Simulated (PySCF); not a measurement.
# How long does PBE0 take for C7H9N?

C7H9N (SMILES CC1C=CCC1C#N) has 17 atoms, and is taken here as neutral and with spin multiplicity 1. An NMR calculation at the PBE0/6-31G level (90 basis functions) took 12 s in PySCF, on 1 thread of an Arm Neoverse V2. Every run below took under a minute.

Neighbour distances: C–N 1.14 Å, C–C 1.32 to 1.55 Å, C–H 1.08 to 1.10 Å. NMR calculations, run with PySCF 2.14.0 (with in-house routines). Settings: density fitting. Hardware for each run: 1 thread of an Arm Neoverse V2.

| Method | Basis | Mean C shielding (ppm) | Mean H shielding (ppm) | HOMO–LUMO gap (eV) | Wall time | Notes |
| --- | --- | --- | --- | --- | --- | --- |
| BLYP | 3-21G (90 functions) | 132.9 | 30.14 | 5.71 | 12 s | also field gradients |
| PBE0 | 6-31G (90 functions) | 125.5 | 29.72 | 7.86 | 12 s | continuum solvent, dimethylsulfoxide |
| ωB97X | pcSseg-1 (181 functions) | 108.9 | 28.74 | 12.22 | 29 s | continuum solvent, acetone |

No ratio to BLYP/3-21G is drawn for PBE0/6-31G or ωB97X/pcSseg-1, since the runs differ in settings.

Times are wall-clock times, each measured once on a host shared with other jobs, which makes it rough. Results belong to these settings; their convergence is not shown here.
